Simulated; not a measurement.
How long does r²SCAN take for Si3H3ClF?

Si3H3ClF has 8 atoms, and is taken here with a charge of +1 and with spin multiplicity 1. A run at the r²SCAN-D4/def2-SVP level (101 basis functions) took 1.0 s, on 2 threads of an Intel Xeon 6975P-C (Granite Rapids). Every run below took under ten seconds.

Neighbour distances: Si–Cl 2.09 Å, Si–Si 2.35 Å, Si–F 1.59 Å, Si–H 1.47 to 1.48 Å. Single points, run with an electronic-structure code. Hardware for each run: 2 threads of an Intel Xeon 6975P-C (Granite Rapids).

Method     Basis                     Energy (hartree)  HOMO–LUMO gap (eV)  Wall time  Notes
r²SCAN-D4  def2-SVP (101 functions)  −1429.36071       0.83                1.0 s      no search from other starts
HF         STO-3G (44 functions)     −1410.95798       –                   0.18 s

No ratio is drawn from the two times, since the runs differ in settings.

The r²SCAN-D4/def2-SVP run was launched with:
    dft run input.yaml --threads 2 --pin off --max-ram 4350MiB --events-out events.jsonl --progress --plain --runs-dir runs

Times are wall-clock times, each measured once on a host shared with other jobs, which makes it rough. The program was a development build of December 2026, and later builds may differ in speed. Unless noted, its times include a search for a lower state from other starts. Results belong to these settings; their convergence is not shown here.
